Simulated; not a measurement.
Timings for C3H9NO3W: LDA, CCSD(T) and more

C3H9NO3W (SMILES C[O][W](=[O])(=[O])[N](C)C) has 17 atoms, and is taken here as neutral and with spin multiplicity 1. A run at the CCSD(T)/def2-TZVPP level (399 basis functions) finished in 37 s, on one NVIDIA H100 GPU and 2 threads of an AMD EPYC 7R13 (Zen 3).

Neighbour distances include: W–O 1.71 to 1.88 Å, W–N 1.93 Å, C–O 1.41 Å, C–N 1.45 Å. Single points, run with an electronic-structure code. Settings: core potential. Hardware for each run: one NVIDIA H100 GPU and 2 threads of an AMD EPYC 7R13 (Zen 3).

Method        Basis                       Energy (hartree)  Correlation energy (hartree)  HOMO–LUMO gap (eV)  Dipole (D)  Wall time  Notes
LDA           def2-TZVPP (399 functions)  −464.34765        –                             4.20                –           4.4 s
revPBE-D4     def2-TZVPP (399 functions)  −467.60926        –                             4.30                –           3.5 s
B97M-V        def2-TZVPP (399 functions)  −467.53235        –                             4.78                –           4.8 s
r²SCAN-D4     def2-TZVPP (399 functions)  −467.44525        –                             4.65                4.00        4.0 s      also forces
CAM-B3LYP-D4  def2-TZVPP (399 functions)  −467.39864        –                             8.79                –           3.5 s
HSE06-D4      def2-TZVPP (399 functions)  −467.12989        –                             5.60                –           4.4 s
PBE0-D4       def2-TZVPP (399 functions)  −467.15090        –                             6.38                –           4.2 s
B2PLYP        def2-TZVPP (399 functions)  −467.20212        –                             –                   –           3.8 s      7 frozen orbitals
MP2           def2-QZVPP (750 functions)  −466.71713        −2.13420                      –                   –           8.5 s      7 frozen orbitals
RPA@PBE       def2-TZVPP (399 functions)  −467.39751        −2.95664                      –                   –           6.5 s      7 frozen orbitals
CCSD(T)       def2-TZVPP (399 functions)  −466.60360        −2.04025                      –                   –           37 s       7 frozen orbitals

No ratio to LDA/def2-TZVPP is drawn for the higher levels, because of different settings or a GPU on a shared host.

The CCSD(T)/def2-TZVPP run was launched with:
    dft run in.yaml --threads 2 --pin off --events-out ev --progress --plain --max-ram 22528MiB --backend cuda --devices 0, --max-vram 18GiB

Times are wall-clock times, each measured once on a host shared with other jobs, which makes it rough. Other jobs may have used the GPU too. The program was a development build of December 2026, and later builds may differ in speed. Unless noted, its times include a search for a lower state from other starts. The results hold for the settings shown, and need not be converged.
